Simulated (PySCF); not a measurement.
# The cost of calculations on C6H9B2N

C6H9B2N (SMILES BN(B)c1ccccc1) has 18 atoms, and is taken here as neutral and with spin multiplicity 1. An NMR calculation at the PBE0/pcSseg-1 level (198 basis functions) finished in 30 s in PySCF, on 1 thread of an Arm Neoverse V1.

Neighbour distances include: C–N 1.43 Å, B–N 1.43 Å, C–C 1.39 to 1.40 Å, C–H 1.09 Å. NMR calculations, computed with PySCF 2.14.0 (with in-house routines). Settings: pcSseg-1 (198 functions); density fitting. Each run used 1 thread of an Arm Neoverse V1.

| Method | Mean C shielding (ppm) | Mean H shielding (ppm) | HOMO–LUMO gap (eV) | Wall time | Notes |
| --- | --- | --- | --- | --- | --- |
| PBE0 | 47.7 | 24.49 | 5.80 | 30 s | continuum solvent, chloroform |
| ωB97X-D | 46.9 | 24.74 | 9.45 | 37 s |  |

No ratio is drawn from the two times, since the runs differ in settings.

Times are wall-clock times, each measured once on a shared host, where other jobs can slow it. The results hold for the settings shown, and need not be converged.
